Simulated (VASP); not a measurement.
# The cost of calculations on AmC

The system is a crystal of composition AmC. A run at the r²SCAN level (2 atoms, 12×12×12 k mesh) finished in 9.2 min in VASP, with 1 MPI rank on an AMD EPYC 7R13 (Zen 3).

Cell: 2 atoms, space group Pm-3m, edges of 3.176 Å, angles of 90°, 16.02 Å³ per atom. Single points with populations and fields on a grid, run with VASP 6.6.1. Settings: plane waves to 600 eV with PAW (Am, C); a 10×10×10 k mesh; noncollinear spin. Each one ran with 1 MPI rank on an Intel Xeon Platinum 8259CL (Cascade Lake).

| Method | Pressure (GPa) | Wall time | Notes |
| --- | --- | --- | --- |
| PBE+U+SOC | −0.8 | 14 min | U = 4 eV on Am |
| RPBE+U+SOC | 2.4 | 15 min | U = 4 eV on Am |

No ratio is drawn from the two times, because of possibly different states.

Another cell: 2 atoms, space group Pm-3m, edges of 3.088 Å, angles of 90°, 14.72 Å³ per atom. Single point with populations and fields on a grid, computed with VASP 6.6.1. Settings: plane waves to 800 eV with PAW (Am, C); a 12×12×12 k mesh; spin-polarised. r²SCAN took 9.2 min with 1 MPI rank on an AMD EPYC 7R13 (Zen 3). Result: no gap, pressure −0.9 GPa, net moment 5.03 μB.

The time of r²SCAN includes a first step with PBE, which took 2.5 min. A busy host probably lengthened the run of r²SCAN.

Each step of the r²SCAN run was launched with `mpirun -np 1 vasp_std > vasp.out`.

Times are wall-clock times, each measured once on a host shared with other jobs, which makes it rough. Some runs may not have reached the lowest state. Results belong to these settings; their convergence is not shown here.
